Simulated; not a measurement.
CH3OSi: results and run times by method

CH3OSi has 6 atoms, and is taken here with a charge of −1 and with spin multiplicity 1. A run at the CCSD(T)/def2-TZVPPD level (176 basis functions) finished in 21 s, on 2 threads of an Arm Neoverse V2. Every run below took under a minute.

Neighbour distances include: Si–O 1.65 Å, Si–C 1.81 Å, C–O 1.61 Å, Si–H 1.51 Å. Single points, run with an electronic-structure code. Settings: def2-TZVPPD (176 functions). Hardware for each run: 2 threads of an Arm Neoverse V2.

Method     Energy (hartree)  Correlation energy (hartree)  HOMO–LUMO gap (eV)  Wall time  Notes
PBE-D4     −404.34560        –                             –                   1.4 s
r²SCAN-D4  −404.53222        –                             –                   2.8 s
B3LYP-D4   −404.64964        –                             –                   2.0 s
PBE0-D4    −404.36553        –                             3.73                1.8 s
ωB97M-V    −404.55313        –                             –                   6.5 s
CCSD(T)    −403.95672        −0.59773                      –                   21 s       7 frozen orbitals

At the same numerical settings on the same kind of machine, r²SCAN-D4 took about 2.0 times as long as PBE-D4, ωB97M-V about 4.7 times and CCSD(T) about 15 times. The highest filled level lies above zero in at least one run, where the extra charge is then held only by the finite basis.

The CCSD(T) run was launched with:
    dft run in.yaml --threads 2 --pin off --events-out ev --progress --plain --max-ram 4352MiB

Each time is the wall time of a single run on a host shared with other jobs, which makes it rough. The program was a development build of December 2026, and later builds may differ in speed. Unless noted, its times include a search for a lower state from other starts. The results hold for the settings shown, and need not be converged.
